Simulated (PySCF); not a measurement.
# The cost of calculations on CH15BrF2Si5

CH15BrF2Si5 (SMILES F.F.[SiH3][Si]([SiH3])([SiH3])[SiH2]CBr) has 24 atoms, and is taken here as neutral and with spin multiplicity 1. An NMR calculation at the PBE0/pcSseg-1 level (287 basis functions) finished in 3.4 min in PySCF, on 1 thread of an Arm Neoverse V1. Every run below took under five minutes.

Neighbour distances include: C–Br 1.94 Å, Si–Si 2.34 to 2.36 Å, Si–C 1.93 Å, Si–H 1.46 to 1.48 Å. No bond of normal length joins CH13BrSi5, HF and HF, which come within 1.72 Å. NMR calculations with field gradients, run with PySCF 2.14.0 (with in-house routines). Settings: density fitting. Each one ran with 1 thread of an Arm Neoverse V1.

| Method | Basis | Mean C shielding (ppm) | Mean H shielding (ppm) | HOMO–LUMO gap (eV) | Wall time |
| --- | --- | --- | --- | --- | --- |
| KT3 | STO-3G (93 functions) | 207.2 | 31.92 | 5.50 | 53 s |
| PBE0 | pcSseg-1 (287 functions) | 157.0 | 27.72 | 6.95 | 3.4 min |

No cost ratio is given, since the runs differ in settings.

Each time is the wall time of a single run on a host shared with other jobs, which makes it rough. Results belong to these settings; their convergence is not shown here.
